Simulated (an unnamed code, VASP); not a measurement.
# The cost of calculations on Ga2As2

The system is an interface cell of composition Ga2As2.

Cell: 4 atoms, edges of 3.846, 3.846 and 5.842 Å, angles of 90°. Single points with forces, populations and analysis of states, computed with the unnamed code. Settings: a 4×4×2 k mesh; no spin polarisation. Hardware for each run: one NVIDIA GB300 GPU and 8 threads of an Arm Neoverse V2.
- r²SCAN (plane waves to 500 eV with PAW): gap 1.17 eV
- HSE06 (plane waves to 420 eV with PAW): gap 1.62 eV

Another structure of this composition: 4 atoms, edges of 4.012, 4.012 and 5.637 Å, angles of 90°. Single points with forces and stress, run with VASP 6.6.1. Settings: no spin polarisation. Each run used 1 MPI rank on an Intel Xeon.
- PBEsol (plane waves to 400 eV with PAW (As, Ga_d); 6×6×4 mesh; also fields on a grid): 31 s; gap 0.40 eV
- r²SCAN (plane waves to 440 eV with PAW (As, Ga_d); 4×4×2 mesh): 62 s; gap 0.93 eV
- HSE06 (plane waves to 400 eV with PAW (As, Ga_d); 4×4×2 mesh; also fields on a grid): 12 min; gap 1.36 eV

No ratio to PBEsol is drawn for r²SCAN or HSE06, since the runs differ in settings. The times of r²SCAN and HSE06 include a first step with PBE, which took 15 s and 12 s.

Each step of the HSE06 (VASP) run was launched with `mpirun -np 1 vasp_std > vasp.out`.

Times are wall-clock times, each measured once on a shared host, where other jobs can slow it. Other jobs may have used the GPU too. The unnamed code was a development build of December 2026. Gaps lie between the cell's highest filled and lowest empty level on the k mesh. The results hold for the settings shown, and need not be converged.
